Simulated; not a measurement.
# What PBE and CCSD(T) cost for C2H5BBrCl

C2H5BBrCl has 10 atoms, and is taken here as neutral and with spin multiplicity 1. A run at the CCSD(T)/def2-TZVPP level (253 basis functions) needed 4.4 min, on 4 threads of an Arm Neoverse V2. Every run below took under five minutes.

Neighbour distances include: C–Br 2.09 Å, B–Br 2.24 Å, C–Cl 1.74 Å, C–C 1.49 Å. Single points, computed with an electronic-structure code. Each run used 4 threads of an Arm Neoverse V2.

| Method | Basis | Energy (hartree) | Correlation energy (hartree) | HOMO–LUMO gap (eV) | Dipole (D) | Wall time | Notes |
| --- | --- | --- | --- | --- | --- | --- | --- |
| PBE-D4 | def2-TZVPP (253 functions) | −3137.74662 | – | 4.36 | 1.84 | 3.1 s | also forces |
| r²SCAN-D4 | def2-TZVPP (253 functions) | −3138.35509 | – | 4.85 | 1.91 | 6.5 s | also forces |
| B3LYP-D4 | def2-TZVPP (253 functions) | −3138.52884 | – | 6.15 | 1.84 | 6.5 s | also forces |
| PBE0-D4 | def2-TZVPP (253 functions) | −3137.88912 | – | 6.63 | – | 4.3 s |  |
| ωB97X-V | def2-TZVPP (253 functions) | −3138.13148 | – | 11.15 | – | 11 s |  |
| B2PLYP | def2-TZVPP (253 functions) | −3137.84665 | – | – | – | 7.5 s | 17 frozen orbitals |
| MP2 | def2-QZVPP (480 functions) | −3136.62770 | −1.29043 | – | – | 31 s | 17 frozen orbitals |
| CCSD(T) | def2-TZVPP (253 functions) | −3136.28052 | −1.00995 | – | – | 4.4 min | 17 frozen orbitals |

At the same numerical settings on the same kind of machine, r²SCAN-D4/def2-TZVPP took about 2.1 times as long as PBE-D4/def2-TZVPP, and B3LYP-D4/def2-TZVPP about 2.1 times. No ratio to PBE-D4/def2-TZVPP is drawn for the other higher levels, since the runs differ in settings.

The CCSD(T)/def2-TZVPP run was launched with `dft run in.yaml --threads 4 --pin off --events-out ev --progress --plain --max-ram 10444MiB`.

Times are wall-clock times, each measured once on a host shared with other jobs, which makes it rough. The program was a development build of December 2026, and later builds may differ in speed. Unless noted, its times include a search for a lower state from other starts. Results belong to these settings; their convergence is not shown here.
